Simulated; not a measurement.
# C5H6BOP at 3 levels of theory: results, times and hardware

C5H6BOP (SMILES Bc1pcccc1O) has 14 atoms, and is taken here as neutral and with spin multiplicity 1. A run at the CCSD(T)/def2-SVP level (146 basis functions) took 2.5 min, on 2 threads of an AMD EPYC (Zen 3). Every run below took under five minutes.

Neighbour distances include: C–P 1.73 to 1.77 Å, C–O 1.34 Å, C–C 1.39 to 1.42 Å, B–C 1.53 Å. Single points, run with an electronic-structure code. Each one ran with 2 threads of an AMD EPYC (Zen 3).
- MP2 (def2-TZVPP, 343 functions; 12 frozen orbitals): 66 s; energy −634.47921 hartree, correlation energy −1.26645 hartree
- CCSD(T) (def2-SVP, 146 functions; 12 frozen orbitals): 2.5 min; energy −633.89078 hartree, correlation energy −1.12460 hartree

No cost ratio is given, since the runs differ in settings.

Another geometry was used too. Neighbour distances include: C–P 1.73 to 1.77 Å, C–O 1.35 Å, C–C 1.38 to 1.41 Å, B–C 1.54 Å. Single point, run with an electronic-structure code. Settings: def2-SVP (146 functions); no search from other starts. r²SCAN-D4 took 10 s on 2 threads of an AMD EPYC (Zen 3). Result: energy −635.03137 hartree, HOMO–LUMO gap 3.05 eV.

The CCSD(T)/def2-SVP run was launched with `dft run input.yaml --threads 2 --pin off --max-ram 5220MiB --events-out events.jsonl --progress --plain --runs-dir runs`.

Times are wall-clock times, each measured once on a shared host, where other jobs can slow it. The program was a development build of December 2026, and later builds may differ in speed. Unless noted, its times include a search for a lower state from other starts. Results belong to these settings; their convergence is not shown here.
